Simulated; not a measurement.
# Timings for C5H10O: PBE, CCSD(T) and more

C5H10O has 16 atoms, and is taken here with a charge of +1 and with spin multiplicity 2. A run at the CCSD(T)/def2-TZVPP level (326 basis functions) finished in 37 s, on one NVIDIA H100 GPU and 2 threads of an AMD EPYC 7R13 (Zen 3).

Neighbour distances: C–O 1.42 Å, C–C 1.52 to 1.54 Å, O–H 0.96 Å, C–H 1.09 to 1.10 Å. Single points, computed with an electronic-structure code. Settings: unrestricted. Hardware for each run: one NVIDIA H100 GPU and 2 threads of an AMD EPYC 7R13 (Zen 3).

| Method | Basis | Energy (hartree) | Correlation energy (hartree) | Wall time | Notes |
| --- | --- | --- | --- | --- | --- |
| PBE-D4 | def2-TZVPP (326 functions) | −271.18784 | – | 12 s |  |
| r²SCAN-D4 | def2-TZVPP (326 functions) | −271.36979 | – | 9.5 s |  |
| B3LYP-D4 | def2-TZVPP (326 functions) | −271.54149 | – | 7.0 s |  |
| PBE0-D4 | def2-TZVPP (326 functions) | −271.20899 | – | 3.6 s |  |
| ωB97M-V | def2-TZVPP (326 functions) | −271.38365 | – | 9.0 s |  |
| B2PLYP | def2-TZVPP (326 functions) | −271.27374 | – | 11 s | 6 frozen orbitals |
| MP2 | def2-QZVPP (642 functions) | −270.91390 | −1.11092 | 19 s | 6 frozen orbitals |
| CCSD(T) | def2-TZVPP (326 functions) | −270.94622 | −1.15542 | 37 s | 6 frozen orbitals |

No ratio to PBE-D4/def2-TZVPP is drawn for the higher levels, because of different settings or searches for a lower state.

The CCSD(T)/def2-TZVPP run was launched with `dft run in.yaml --threads 2 --pin off --events-out ev --progress --plain --max-ram 32768MiB --backend cuda --devices 0, --max-vram 18GiB`.

Each time is the wall time of a single run on a host shared with other jobs, which makes it rough. Other jobs may have used the GPU too. The times of the program are those of a development build of December 2026. Unless noted, its times include a search for a lower state from other starts. Results belong to these settings; their convergence is not shown here.
